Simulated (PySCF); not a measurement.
# What BP86 and ωB97X cost for CH5ClCuSi

CH5ClCuSi has 9 atoms, and is taken here with a charge of +1 and with spin multiplicity 1. A run at the ωB97X-D3(BJ)/def2-TZVPD level (219 basis functions) needed 27 s in PySCF, on 1 thread of an Arm Neoverse N1. Every run below took under five minutes.

Neighbour distances include: Cu–Cl 2.21 Å, Si–Cl 2.21 Å, Si–C 1.84 Å, Si–H 1.48 Å. Single points, run with PySCF 2.14.0 (with in-house routines). Settings: density fitting. Each one ran with 1 thread of an Arm Neoverse N1.
- BP86-D3(BJ) (ma-def2-TZVP, 196 functions): 37 s; energy −2431.50564 hartree, HOMO–LUMO gap 2.75 eV
- r²SCAN-D3(BJ) (aug-cc-pVDZ, 181 functions): 65 s; energy −2431.07210 hartree, HOMO–LUMO gap 3.05 eV
- ωB97X-D3(BJ) (def2-TZVPD, 219 functions): 27 s; energy −2431.20170 hartree, HOMO–LUMO gap 10.17 eV

No ratio to BP86-D3(BJ)/ma-def2-TZVP is drawn for r²SCAN-D3(BJ)/aug-cc-pVDZ or ωB97X-D3(BJ)/def2-TZVPD, since the runs differ in settings.

Times are wall-clock times, each measured once on a shared host, where other jobs can slow it. Results belong to these settings; their convergence is not shown here.
